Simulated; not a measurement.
# How long does HSE06 take for Si128C129?

The system is a supercell of composition Si128C129 with a charge of −2 per cell. A run at the HSE06 level (257 atoms, 1×1×1 shifted k mesh) needed 4.2 min, on one NVIDIA GB300 GPU and 8 threads of an Arm Neoverse V2. Every run below took under five minutes.

Cell: 257 atoms, edges of 12.312, 10.663 and 20.152 Å, angles of 90°, 10.29 Å³ per atom. Single point with forces, populations and analysis of states, run with an electronic-structure code. Settings: plane waves to 420 eV with PAW; a 1×1×1 shifted k mesh; no spin polarisation; symmetry off. HSE06 took 4.2 min on one NVIDIA GB300 GPU and 8 threads of an Arm Neoverse V2. Result: gap 1.40 eV, largest force 0.604 eV/Å.

The forces show that the atoms are well away from equilibrium.

Starting cell: 257 atoms, edges of 12.312, 10.663 and 20.152 Å, angles of 90°, 10.29 Å³ per atom. Its atoms' positions may differ from those above. Relaxation of the atoms, computed with an electronic-structure code. Further output: populations. Settings: plane waves to 420 eV with PAW; a 1×1×1 shifted k mesh; no spin polarisation; symmetry off. PBEsol took 66 s on one NVIDIA GB300 GPU and 8 threads of an Arm Neoverse V2. Result: gap 0.78 eV.

The HSE06 run was launched with `dft run in.yaml --threads 8 --pin off --max-ram 118750MiB --runs-dir r --events-out ev --progress --plain --backend cuda --devices 0,`.

Times are wall-clock times, each measured once on a shared host, where other jobs can slow it. Other jobs may have used the GPU too. The times of the program are those of a development build of December 2026. Gaps lie between the cell's highest filled and lowest empty level on the k mesh. The results hold for the settings shown, and need not be converged.
